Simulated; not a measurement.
# The cost of calculations on Ge6Si4

Ge6Si4 has 10 atoms, and is taken here as neutral and with spin multiplicity 1. A run at the MP2/def2-SVP level (264 basis functions) needed 70 s, on 4 threads of an Intel Xeon at 2.5 GHz, building on an earlier run. Every run below took under five minutes.

Neighbour distances: Ge–Ge 2.48 to 3.00 Å, Ge–Si 2.43 to 2.88 Å, Si–Si 2.33 to 2.68 Å. Single points, computed with an electronic-structure code. Settings: no search from other starts. Each run used 4 threads of an Intel Xeon at 2.5 GHz.

| Method | Basis | Energy (hartree) | Correlation energy (hartree) | HOMO–LUMO gap (eV) | Wall time | Notes |
| --- | --- | --- | --- | --- | --- | --- |
| PBE-D4 | def2-SVP (264 functions) | −13615.85729 | – | 1.55 | 17 s | started from an earlier run |
| r²SCAN-D4 | def2-TZVP (436 functions) | −13620.06275 | – | 1.68 | 88 s | started from an earlier run |
| HF | STO-3G (144 functions) | −13452.82199 | – | 6.86 | 11 s |  |
| PBE0-D4 | def2-SVP (264 functions) | −13616.23300 | – | 2.77 | 52 s | started from an earlier run |
| MP2 | def2-SVP (264 functions) | −13607.77922 | −1.82836 | – | 70 s | 74 frozen orbitals; started from an earlier run |

No ratio to PBE-D4/def2-SVP is drawn for r²SCAN-D4/def2-TZVP, PBE0-D4/def2-SVP or MP2/def2-SVP, because of different settings or a start from an earlier run.

The MP2/def2-SVP run was launched with `dft run in.yaml --threads 4 --pin off --events-out ev --progress --plain --max-ram 6963MiB`.

Each time is the wall time of a single run on a host shared with other jobs, which makes it rough. The program was a development build of December 2026, and later builds may differ in speed. The results hold for the settings shown, and need not be converged.
